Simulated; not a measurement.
# The cost of calculations on C3H8FNSi

C3H8FNSi (SMILES F[SiH2]NC1CC1) has 14 atoms, and is taken here as neutral and with spin multiplicity 1. A run at the r²SCAN-D4/def2-SVP level (128 basis functions) finished in 2.1 s, on 2 threads of an Intel Xeon at 2.7 GHz. Every run below took under ten seconds.

Neighbour distances include: Si–F 1.61 Å, Si–N 1.71 Å, C–N 1.42 Å, C–C 1.50 to 1.51 Å. Single points, computed with an electronic-structure code. Hardware for each run: 2 threads of an Intel Xeon at 2.7 GHz.
- r²SCAN-D4 (def2-SVP, 128 functions; no search from other starts): 2.1 s; energy −562.78493 hartree
- HF (STO-3G, 42 functions): 0.27 s; energy −554.24983 hartree

No cost ratio is given, since the runs differ in settings.

The r²SCAN-D4/def2-SVP run was launched with `dft run input.yaml --threads 2 --pin off --max-ram 4350MiB --events-out events.jsonl --progress --plain --runs-dir runs`.

Times are wall-clock times, each measured once on a shared host, where other jobs can slow it. The program was a development build of December 2026, and later builds may differ in speed. Unless noted, its times include a search for a lower state from other starts. The results hold for the settings shown, and need not be converged.
